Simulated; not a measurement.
# WH5O3F at 2 levels of theory: results, times and hardware

WH5O3F has 10 atoms, and is taken here as neutral and with spin multiplicity 1. A geometry optimisation at the B3LYP/def2-SVP level (113 basis functions) took 19 s, on 2 threads of an Intel Xeon 6975P-C (Granite Rapids). Every run below took under five minutes.

Neighbour distances at the start: W–O 1.87 to 1.96 Å, W–H 1.70 to 2.37 Å, F–H 0.94 Å, O–H 0.98 to 0.99 Å. No bond of normal length joins WH4O3 and HF, which come within 1.86 Å. Geometry optimisation, run with an electronic-structure code. Settings: def2-SVP (113 functions); core potential. B3LYP took 19 s on 2 threads of an Intel Xeon 6975P-C (Granite Rapids). Result: energy −395.43518 hartree, dipole 2.67 D.

Neighbour distances at the start: W–O 1.87 to 1.90 Å, W–H 1.70 to 2.41 Å, F–H 0.94 Å, O–H 0.98 to 1.00 Å. No bond of normal length joins WH4O3 and HF, which come within 2.12 Å. Geometry optimisation, computed with an electronic-structure code. Settings: def2-SVP (113 functions); core potential. PBE took 68 s on 2 threads of an Arm Neoverse V1. Result: energy −395.12669 hartree, dipole 2.16 D.

The B3LYP run was launched with `dft run input.yaml --threads 2 --pin off --max-ram 3072MiB --backend cpu --events-out ev --progress --plain --runs-dir out`.

Each time is the wall time of a single run on a host shared with other jobs, which makes it rough. The times of the program are those of a development build of December 2026. Unless noted, its times include a search for a lower state from other starts. Results belong to these settings; their convergence is not shown here.
